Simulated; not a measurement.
# YN2H5O at 2 levels of theory: results, times and hardware

YN2H5O has 9 atoms, and is taken here as neutral and with spin multiplicity 1. A run at the r²SCAN-D4/def2-SVP level (98 basis functions) took 1.9 s, on 2 threads of an Arm Neoverse V1.

Neighbour distances include: Y–O 2.73 Å, Y–N 2.04 to 2.29 Å, Y–H 2.69 to 2.74 Å, O–H 0.97 Å. Single points, run with an electronic-structure code. Each run used 2 threads of an Arm Neoverse V1.
- r²SCAN-D4 (def2-SVP, 98 functions; no search from other starts; core potential): 1.9 s; energy −225.82162 hartree, HOMO–LUMO gap 1.75 eV
- HF (STO-3G, 47 functions): 0.46 s; energy −3481.63825 hartree

No cost ratio is given, since the runs differ in settings.

The r²SCAN-D4/def2-SVP run was launched with `dft run input.yaml --threads 2 --pin off --max-ram 5220MiB --events-out events.jsonl --progress --plain --runs-dir runs`.

Times are wall-clock times, each measured once on a shared host, where other jobs can slow it. The times of the program are those of a development build of December 2026. Unless noted, its times include a search for a lower state from other starts. The results hold for the settings shown, and need not be converged.
